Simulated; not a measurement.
# Mg2Se2: results and run times by method

Mg2Se2 has 4 atoms, and is taken here with a charge of +1 and with spin multiplicity 4, which need not be its ground state. A run at the CCSD(T)/def2-SVP level (100 basis functions) finished in 14 s, on 4 threads of an Arm Neoverse V1, building on an earlier run.

Neighbour distances: Mg–Se 2.64 Å, Mg–Mg 3.43 Å. Single points, run with an electronic-structure code. Settings: unrestricted; no search from other starts; started from an earlier run. Each run used 4 threads of an Arm Neoverse V1.

| Method | Basis | Energy (hartree) | Correlation energy (hartree) | Wall time | Notes |
| --- | --- | --- | --- | --- | --- |
| PBE-D4 | def2-TZVP (160 functions) | −5202.10162 | – | 18 s |  |
| r²SCAN-D4 | def2-TZVP (160 functions) | −5202.99208 | – | 22 s |  |
| HF | def2-TZVP (160 functions) | −5198.77207 | – | 5.5 s |  |
| HSE06-D4 | def2-TZVP (160 functions) | −5202.28628 | – | 6.5 s |  |
| PBE0-D4 | def2-TZVP (160 functions) | −5202.28963 | – | 8.5 s |  |
| ωB97X-V | def2-TZVP (160 functions) | −5202.52986 | – | 47 s |  |
| B2PLYP | def2-TZVP (160 functions) | −5202.17183 | – | 9.5 s | 20 frozen orbitals |
| MP2 | def2-TZVP (160 functions) | −5199.60766 | −0.83559 | 6.5 s | 20 frozen orbitals |
| RPA@PBE | def2-TZVP (160 functions) | −5200.02488 | −1.37584 | 22 s | 20 frozen orbitals |
| CCSD(T) | def2-SVP (100 functions) | −5198.52880 | −0.49634 | 14 s | 20 frozen orbitals |

No ratio to PBE-D4/def2-TZVP is drawn for the higher levels, because of different settings or a start from an earlier run.

The CCSD(T)/def2-SVP run was launched with `dft run in.yaml --threads 4 --pin off --events-out ev --progress --plain --max-ram 3916MiB`.

Times are wall-clock times, each measured once on a shared host, where other jobs can slow it. The program was a development build of December 2026, and later builds may differ in speed. The results hold for the settings shown, and need not be converged.
